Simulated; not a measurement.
Timings for EuAu5: PBE and r²SCAN

The system is a crystal of composition EuAu5. A relaxation of cell and atoms at the r²SCAN level (6 atoms, 9×9×8 k mesh) finished in 4.1 min, on 1 thread of an AMD EPYC 9R45 (Zen 5).

Starting cell: 6 atoms, space group P6/mmm, edges of 5.592, 5.592 and 4.670 Å, angles of 90°, 90° and 120°, 21.08 Å³ per atom. Relaxations of cell and atoms, computed with an electronic-structure code. Further output: populations. Settings: spin-polarised.

Method  Basis        k mesh   Relaxed volume (Å³/atom)  Gap (eV)  Net moment (μB)  Wall time  Hardware
PBE     PAW, 420 eV  12×12×8  21.55                     none      7.00             12 min     1 thread, Arm Neoverse V1
r²SCAN  PAW, 500 eV  9×9×8    21.01                     none      7.09             4.1 min    1 thread, AMD EPYC 9R45 (Zen 5)

No ratio is drawn from the two times, since the runs differ in hardware and settings.

The r²SCAN run was launched with:
    dft run input.yaml --threads 1 --pin off --max-ram 2560MiB --backend cpu --events-out ev --progress --plain --runs-dir out

Each time is the wall time of a single run on a host shared with other jobs, which makes it rough. The program was a development build of December 2026, and later builds may differ in speed. With spin, its times can include a search for a lower state. Some runs may not have reached the lowest state. Results belong to these settings; their convergence is not shown here.
